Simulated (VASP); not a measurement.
# C (Fd-3m) in VASP: a series of runs

Runs on C. Level: PBEsol. Tasks: elastic constants.

All numbers are computed with VASP 6.6.1; they aren't measurements. Logs are shortened: lines on timing, memory, paths and dates and some standing lists are left out, and cuts for length are marked.

### Step 1. The crystal as given

The structure is cubic, space group Fd-3m (No. 227). Conventional cell: a = 3.517 Å, b = 3.517 Å, c = 3.517 Å, α = 90.00°, β = 90.00°, γ = 90.00°. C (site symmetry -43m) has 4 C at 1.52 Å as nearest neighbours.

This isn't the form of C at room conditions, which is graphite.

### Step 2. Elastic constants, PBEsol

INCAR reads:

```
SYSTEM = C
PREC     = Accurate       ! precision mode
ENCUT    = 600            ! plane-wave cutoff, eV
EDIFF    = 1E-8           ! SCF threshold, eV
ISMEAR   = 0              ! smearing method
SIGMA    = 0.01           ! smearing width, eV
LREAL    = .False.        ! projectors in reciprocal space
LASPH    = .True.         ! aspherical terms in the spheres
NELM     = 100            ! most SCF steps
ALGO     = Normal         ! electronic algorithm
ISIF     = 3              ! what is computed and relaxed
LWAVE    = .False.        ! write WAVECAR
LCHARG   = .False.        ! write CHGCAR
GGA      = PS             ! functional
NBANDS   = 11             ! bands
IBRION   = 6              ! ionic algorithm
NFREE    = 2            
POTIM    = 0.015          ! step
NSW      = 1              ! ionic steps
```

KPOINTS reads:

```
Automatic mesh
0
Gamma
  10 10 10
  0 0 0
```

POSCAR reads:

```
C
1.0
    0.0000000000      1.7583661102      1.7583661102
    1.7583661102      0.0000000000      1.7583661102
    1.7583661102      1.7583661102      0.0000000000
C
2
Direct
    0.5000000000      0.5000000000      0.5000000000
    0.7500000000      0.7500000000      0.7500000000
```

Potentials or basis: VASP PAW PBE potentials, release 64 (C).

Command:

```console
> cat potpaw_PBE.64/C/POTCAR > POTCAR
> mpirun -np 1 vasp_std > vasp.out
```

OUTCAR:

```text
SYSTEM = C
   PREC = Accurate
   ENCUT = 600
   EDIFF = 1E-8
   ISMEAR = 0
   LREAL = .False.
   LASPH = .True.
   NELM = 100
   ISIF = 3
   GGA = PS
   IBRION = 6
   NFREE = 2
   POTIM = 0.015
   NSW = 1

 ion  position               nearest neighbor table
   1  0.500  0.500  0.500-   2 1.52   2 1.52   2 1.52   2 1.52
   2  0.750  0.750  0.750-   1 1.52   1 1.52   1 1.52   1 1.52

  LATTYP: Found a face centered cubic cell.
 ALAT       =     3.5167322204

  Lattice vectors:

 A1 = (   0.0000000000,   1.7583661102,   1.7583661102)
 A2 = (   1.7583661102,   0.0000000000,   1.7583661102)
 A3 = (   1.7583661102,   1.7583661102,   0.0000000000)

Analysis of symmetry for initial positions (statically):
=====================================================================
 Subroutine PRICEL returns:
 Original cell was already a primitive cell.

 Routine SETGRP: Setting up the symmetry group for a
 face centered cubic supercell.

 Subroutine GETGRP returns: Found 48 space group operations
 (whereof 24 operations were pure point group operations)
 out of a pool of 48 trial point group operations.

The static configuration has the point symmetry T_d .
 The point group associated with its full space group is O_h .

Analysis of symmetry for dynamics (positions and initial velocities):
=====================================================================
 Subroutine PRICEL returns:
 Original cell was already a primitive cell.

 Routine SETGRP: Setting up the symmetry group for a
 face centered cubic supercell.

 Subroutine GETGRP returns: Found 48 space group operations
 (whereof 24 operations were pure point group operations)
 out of a pool of 48 trial point group operations.

The dynamic configuration has the point symmetry T_d .
 The point group associated with its full space group is O_h .

 Subroutine INISYM returns: Found 48 space group operations
 (whereof 24 operations are pure point group operations),
 and found     1 'primitive' translations

----------------------------------------------------------------------------------------

                                     Primitive cell

  volume of cell :      10.8732

  direct lattice vectors                    reciprocal lattice vectors
     0.000000000  1.758366110  1.758366110    -0.284354889  0.284354889  0.284354889
     1.758366110  0.000000000  1.758366110     0.284354889 -0.284354889  0.284354889
     1.758366110  1.758366110  0.000000000     0.284354889  0.284354889 -0.284354889

  length of vectors
     2.486705201  2.486705201  2.486705201     0.492517115  0.492517115  0.492517115

  position of ions in fractional coordinates (direct lattice)
     0.500000000  0.500000000  0.500000000
     0.750000000  0.750000000  0.750000000

  ion indices of the primitive-cell ions
   primitive index   ion index
                 1           1
                 2           2

----------------------------------------------------------------------------------------

 KPOINTS: Automatic mesh

Automatic generation of k-mesh.
 Grid dimensions read from file:
 generate k-points for:   10   10   10

 Generating k-lattice:

  Cartesian coordinates                     Fractional coordinates (reciprocal lattice)
    -0.028435489  0.028435489  0.028435489     0.100000000  0.000000000  0.000000000
     0.028435489 -0.028435489  0.028435489     0.000000000  0.100000000  0.000000000
     0.028435489  0.028435489 -0.028435489     0.000000000  0.000000000  0.100000000

  Length of vectors
     0.049251712  0.049251712  0.049251712
[... 107 lines left out ...]

  FORCE on cell =-STRESS in cart. coord.  units (eV):
  Direction    XX          YY          ZZ          XY          YZ          ZX
  --------------------------------------------------------------------------------------
  -------------------------------------------------------------------------------------
  Total        1.0552302      1.0552302      1.0552302      0.0000000     -0.0000000     -0.0000000
  in kB      155.4890718    155.4890718    155.4890718      0.0000000     -0.0000000     -0.0000000
  external PRESSURE =     155.4890718 kB  Pullay stress =       0.0000000 kB
[... 89 lines left out ...]
  FREE ENERGIE OF THE ION-ELECTRON SYSTEM (eV)
  ---------------------------------------------------
  free  energy   TOTEN  =       -19.2109905344 eV

  energy  without entropy=      -19.2109905344  energy(sigma->0) =      -19.21099053

[... ionic steps 4 to 12 ...]

--------------------------------------- Ionic step       13  -------------------------------------------

 number of electron       7.9999999 magnetization

------------------------ aborting loop because EDIFF is reached ----------------------------------------
[... 67 lines left out ...]
--------------------------------------- Ionic step       15  -------------------------------------------

 number of electron       7.9999999 magnetization

 Free energy of the ion-electron system (eV)
  ---------------------------------------------------
  ext. energy  EPLUGINS =         0.00000000
  ---------------------------------------------------
  free energy    TOTEN  =       -19.23112941 eV

  energy without entropy =      -19.23112941  energy(sigma->0) =      -19.23112941

 E-fermi :  10.8043     XC(G=0): -13.6429

 val. band max:       10.5690594007   @ k =   0.0000   0.0000   0.0000
 cond. band min:      14.4542206476   @ k =   0.4000   0.4000   0.0000
 fundamental gap:      3.8851612469
 Fermi energy:        10.8043218201

 k-point     1 :       0.0000    0.0000    0.0000
  band No.  band energies     occupation
      1     -11.7693      2.00000
      2      10.0913      2.00000
      3      10.3335      2.00000
      4      10.5691      2.00000
      5      15.7786      0.00000
      6      15.9821      0.00000
      7      16.1968      0.00000
      8      24.6751      0.00000
      9      29.8425      0.00000
     10      37.2739      0.00000
     11      37.2752      0.00000
[... 309 lines left out ...]
 k-point    24 :       0.4000    0.3000    0.0000
  band No.  band energies     occupation
      1      -7.0261      2.00000
      2       2.1811      2.00000
      3       3.9834      2.00000
      4       4.7229      2.00000
      5      15.1323      0.00000
      6      18.3087      0.00000
      7      24.8359      0.00000
      8      25.0024      0.00000
      9      32.7709      0.00000
     10      33.7315      0.00000
     11      41.7461      0.00000

 [... further k-points ...]
[... 5 lines left out ...]
  --------------------------------------------------------------------------------------
  -------------------------------------------------------------------------------------
  Total        1.0576352      1.0628785      1.0628785      0.0000000     -0.0881141      0.0000000
  in kB      155.8434483    156.6160603    156.6160603      0.0000000    -12.9836816      0.0000000
  external PRESSURE =     156.3585230 kB  Pullay stress =       0.0000000 kB
[... 17 lines left out ...]
  FREE ENERGIE OF THE ION-ELECTRON SYSTEM (eV)
  ---------------------------------------------------
  free  energy   TOTEN  =       -19.2311294110 eV

  energy  without entropy=      -19.2311294110  energy(sigma->0) =      -19.23112941

 INTERNAL STRAIN TENSORS FROM STRAINED CELLS
 ============================================

 INTERNAL STRAIN TENSOR FOR ION    1 for displacements in x,y,z  (eV/Angst):
          X           Y           Z          XY          YZ          ZX
  --------------------------------------------------------------------------------
  x     0.00000    -0.00000     0.00000    -0.00000     5.87617    -0.00000
  y     0.00000     0.00000     0.00000    -0.00000     0.00000     5.87610
  z     0.00000     0.00000     0.00000     5.87612     0.00000    -0.00000

 INTERNAL STRAIN TENSORS FROM DISPLACED ATOMS
 ============================================

 INTERNAL STRAIN TENSOR FOR ION    1 for displacements in x,y,z  (eV/Angst):
          X           Y           Z          XY          YZ          ZX
  --------------------------------------------------------------------------------
  x    -0.00000    -0.00000    -0.00000     0.00000     5.87567     0.00000
  y     0.00000     0.00000     0.00000     0.00000     0.00000     5.87567
  z    -0.00000    -0.00000    -0.00000     5.87567     0.00000     0.00000

 INTERNAL STRAIN TENSOR FOR ION    2 for displacements in x,y,z  (eV/Angst):
          X           Y           Z          XY          YZ          ZX
  --------------------------------------------------------------------------------
  x     0.00000     0.00000     0.00000     0.00000    -5.87567     0.00000
  y    -0.00000    -0.00000    -0.00000     0.00000     0.00000    -5.87567
  z     0.00000     0.00000     0.00000    -5.87567     0.00000     0.00000

 Eigenvectors and eigenvalues of the dynamical matrix
 ----------------------------------------------------

   1 f  =   40.518212 THz   254.583433 2PiTHz 1351.542065 cm-1   167.569784 meV
             X         Y         Z           dx          dy          dz
      1.758366  1.758366  1.758366     0.000000   -0.707107    0.000000
      2.637549  2.637549  2.637549     0.000000    0.707107    0.000000
[... 21 lines left out ...]
   6 f  =    0.000000 THz     0.000000 2PiTHz    0.000000 cm-1     0.000000 meV
             X         Y         Z           dx          dy          dz
      1.758366  1.758366  1.758366     0.000000    0.000000    0.707107
      2.637549  2.637549  2.637549     0.000000    0.000000    0.707107

--------------------------------------------------------------------------------------------------------

 ELASTIC MODULI CONTR FROM IONIC RELAXATION (kBar)
 Direction    XX          YY          ZZ          XY          YZ          ZX
 --------------------------------------------------------------------------------
 XX          -0.0000     -0.0000     -0.0000      0.0000      0.0000     -0.0000
 YY          -0.0000     -0.0000     -0.0000      0.0000      0.0000     -0.0000
 ZZ          -0.0000     -0.0000     -0.0000      0.0000      0.0000     -0.0000
 XY           0.0000      0.0000      0.0000   -126.1014      0.0000      0.0000
 YZ           0.0000      0.0000      0.0000      0.0000   -126.1014      0.0000
 ZX          -0.0000     -0.0000     -0.0000      0.0000      0.0000   -126.1014
 --------------------------------------------------------------------------------

 TOTAL ELASTIC MODULI (kBar)
 Direction    XX          YY          ZZ          XY          YZ          ZX
 --------------------------------------------------------------------------------
 XX       11292.0335   1693.4235   1693.4235     -0.0000      0.0000      0.0000
 YY        1693.4235  11292.0335   1693.4235      0.0000     -0.0000      0.0000
 ZZ        1693.4235   1693.4235  11292.0335     -0.0000      0.0000     -0.0000
 XY          -0.0000      0.0000     -0.0000   6161.4370      0.0000     -0.0000
 YZ           0.0000     -0.0000      0.0000      0.0000   6161.4370      0.0000
 ZX           0.0000      0.0000     -0.0000     -0.0000      0.0000   6161.4370
 --------------------------------------------------------------------------------
```

It took 81 s on 1 thread of Intel Xeon 6975P-C (Granite Rapids), shared host; peak memory 0.18 GiB.

What came out:

```
Elastic constants C11, C12, C44 : 1145, 185, 616 GPa
Voigt bulk modulus              : 505 GPa
Highest phonon frequency at Γ   : 1352 cm⁻¹
```

Phonon frequencies in cm⁻¹ (negative: imaginary):
```tsv
q point	frequencies
(0.000, 0.000, 0.000)	0 0 0 1352 1352 1352
```

Elastic tensor in Voigt notation (GPa, in the Cartesian axes of the cell as first typed):
```
1145  185  185    0    0    0
 185 1145  185    0    0    0
 185  185 1145    0    0    0
   0    0    0  616    0    0
   0    0    0    0  616    0
   0    0    0    0    0  616
```

Clamped-ion elastic tensor (GPa):
```
1145  185  185    0    0    0
 185 1145  185    0    0    0
 185  185 1145    0    0    0
   0    0    0  629    0    0
   0    0    0    0  629    0
   0    0    0    0    0  629
```

On the elastic constants: the cell is under a pressure of 15.5 GPa, the mean of the first three numbers on the first "in kB" line of OUTCAR. By the convention of its IBRION = 6 tables, VASP leaves the pressure out of the nine constants of the upper-left block (C11, C12, …, C33). The slopes of stress against strain, which give the moduli and decide stability, include it. So 15.5 GPa was added to those nine, and the others, such as C44, are unchanged. That makes C11 1145 GPa in place of 1129, and the Voigt bulk modulus 505 GPa in place of 489. The table in the OUTCAR excerpt is as VASP printed it.

Caveat: the cell is under stress, which shifts elastic constants; the PAW data sets were made with another functional, which shifts forces and pressure a little.

### Step 3. Elastic constants, PBEsol

This run uses another cell than the first one, of 5.49 Å³/atom, 1.010 times its volume.

INCAR reads:

```
SYSTEM = C
PREC = Accurate
ENCUT = 600
EDIFF = 1E-8
ISMEAR = 0
SIGMA = 0.01
LREAL = .False.
LASPH = .True.
NELM = 80
ALGO = Normal
ISIF = 3
LWAVE = .False.
LCHARG = .True.
GGA = PS
NBANDS = 11
IBRION = 6
NFREE = 2
POTIM = 0.015
NSW = 1
```

KPOINTS reads:

```
regular mesh
0
Gamma
  10 10 10
  0 0 0
```

POSCAR reads:

```
C
1.0
    0.0000000000      1.7643044310      1.7643044310
    1.7643044310      0.0000000000      1.7643044310
    1.7643044310      1.7643044310      0.0000000000
C
2
Direct
    0.5000000000      0.5000000000      0.5000000000
    0.7500000000      0.7500000000      0.7500000000
```

Potentials or basis: VASP PAW PBE potentials, release 64 (C).

Command:

```console
> cat potpaw_PBE.64/C/POTCAR > POTCAR
> mpirun -np 1 vasp_std > vasp.out
```

Run time: 88 s. Hardware: 1 thread of Intel Xeon 6975P-C (Granite Rapids), shared host; peak memory 0.18 GiB.

Results (log left out):

- Elastic constants C11, C12, C44: 1120, 170, 603 GPa
- Voigt bulk modulus: 487 GPa
- Highest phonon frequency at Γ: 1338 cm⁻¹

Phonon frequencies in cm⁻¹ (negative: imaginary):
```tsv
q point	frequencies
(0.000, 0.000, 0.000)	0 0 0 1338 1338 1338
```

Elastic tensor in Voigt notation (GPa, in the Cartesian axes of the cell as first typed):
```
1120  170  170    0    0    0
 170 1120  170    0    0    0
 170  170 1120    0    0    0
   0    0    0  603    0    0
   0    0    0    0  603    0
   0    0    0    0    0  603
```

Clamped-ion elastic tensor (GPa):
```
1120  170  170    0    0    0
 170 1120  170    0    0    0
 170  170 1120    0    0    0
   0    0    0  613    0    0
   0    0    0    0  613    0
   0    0    0    0    0  613
```

On the elastic constants: here the cell is under a pressure of 10.5 GPa, so 10.5 GPa was added to the nine constants of the upper-left block (C11, C12, …, C33). That makes C11 1120 GPa in place of 1110, and the Voigt bulk modulus 487 GPa in place of 477.

Caveat: the cell is under stress, which shifts elastic constants; the PAW data sets were made with another functional, which shifts forces and pressure a little.

### Step 4. Elastic constants, PBEsol

This run uses another cell than the first one, of 5.53 Å³/atom, 1.016 times its volume.

INCAR reads:

```
SYSTEM = C
PREC     = Accurate       ! precision mode
ENCUT    = 600            ! plane-wave cutoff, eV
EDIFF    = 1E-8           ! SCF threshold, eV
ISMEAR   = 0              ! smearing method
SIGMA    = 0.01           ! smearing width, eV
LREAL    = .False.        ! projectors in reciprocal space
LASPH    = .True.         ! aspherical terms in the spheres
NELM     = 80             ! most SCF steps
ALGO     = Normal         ! electronic algorithm
ISIF     = 3              ! what is computed and relaxed
LWAVE    = .False.        ! write WAVECAR
LCHARG   = .False.        ! write CHGCAR
GGA      = PS             ! functional
NBANDS   = 11             ! bands
IBRION   = 6              ! ionic algorithm
NFREE    = 2            
POTIM    = 0.015          ! step
NSW      = 1              ! ionic steps
```

KPOINTS reads:

```
Automatic mesh
0
Gamma
  10 10 10
  0 0 0
```

POSCAR reads:

```
C
1.0
    0.0000000000      1.7679841394      1.7679841394
    1.7679841394      0.0000000000      1.7679841394
    1.7679841394      1.7679841394      0.0000000000
C
2
Direct
    0.5000000000      0.5000000000      0.5000000000
    0.7500000000      0.7500000000      0.7500000000
```

Command:

```console
> cat potpaw_PBE.64/C/POTCAR > POTCAR
> mpirun -np 1 vasp_std > vasp.out
```

It took 85 s on 1 thread of Intel Xeon 6975P-C (Granite Rapids), shared host; peak memory 0.18 GiB.

It converged, with:

```
Elastic constants C11, C12, C44 : 1105, 162, 595 GPa
Voigt bulk modulus              : 476 GPa
Highest phonon frequency at Γ   : 1330 cm⁻¹
```

Phonon frequencies in cm⁻¹ (negative: imaginary):
| q point | frequencies |
| --- | --- |
| (0.000, 0.000, 0.000) | 0 0 0 1330 1330 1330 |

Elastic tensor in Voigt notation (GPa, in the Cartesian axes of the cell as first typed):
```
1105  162  162    0    0    0
 162 1105  162    0    0    0
 162  162 1105    0    0    0
   0    0    0  595    0    0
   0    0    0    0  595    0
   0    0    0    0    0  595
```

Clamped-ion elastic tensor (GPa):
```
1105  162  162    0    0    0
 162 1105  162    0    0    0
 162  162 1105    0    0    0
   0    0    0  604    0    0
   0    0    0    0  604    0
   0    0    0    0    0  604
```

On the elastic constants: here the cell is under a pressure of 7.5 GPa, so 7.5 GPa was added to the nine constants of the upper-left block (C11, C12, …, C33). That makes C11 1105 GPa in place of 1098, and the Voigt bulk modulus 476 GPa in place of 469.

Caveat: the cell is under stress, which shifts elastic constants; the PAW data sets were made with another functional, which shifts forces and pressure a little.

(Continued in part 2 of 2.)
